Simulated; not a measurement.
# Cu36B: results and run times by method

The system is a supercell of composition Cu36B. A run at the r²SCAN level (37 atoms, 3×3×2 k mesh) took 6.2 s, on one NVIDIA H100 GPU and 2 threads of an AMD EPYC 7R13 (Zen 3).

Cell: 37 atoms, edges of 7.701, 7.701 and 10.268 Å, angles of 60°, 11.64 Å³ per atom. Single points with forces, computed with an electronic-structure code. Settings: a 3×3×2 k mesh; no spin polarisation. Each one ran with one NVIDIA H100 GPU and 2 threads of an AMD EPYC 7R13 (Zen 3).
- LDA (plane waves to 420 eV with PAW (an earlier set)): 4.1 s; no gap, largest force 0.042 eV/Å
- PBEsol (plane waves to 420 eV with PAW (an earlier set)): 4.3 s; no gap, largest force 0.017 eV/Å
- r²SCAN (plane waves to 500 eV with PAW (an earlier set)): 6.2 s; no gap, largest force 0.028 eV/Å

No ratio to LDA is drawn for r²SCAN, since the runs differ in settings.

Times are wall-clock times, each measured once on a shared host, where other jobs can slow it. Other jobs may have used the GPU too. The program was a development build of December 2026, and later builds may differ in speed. Results belong to these settings; their convergence is not shown here.
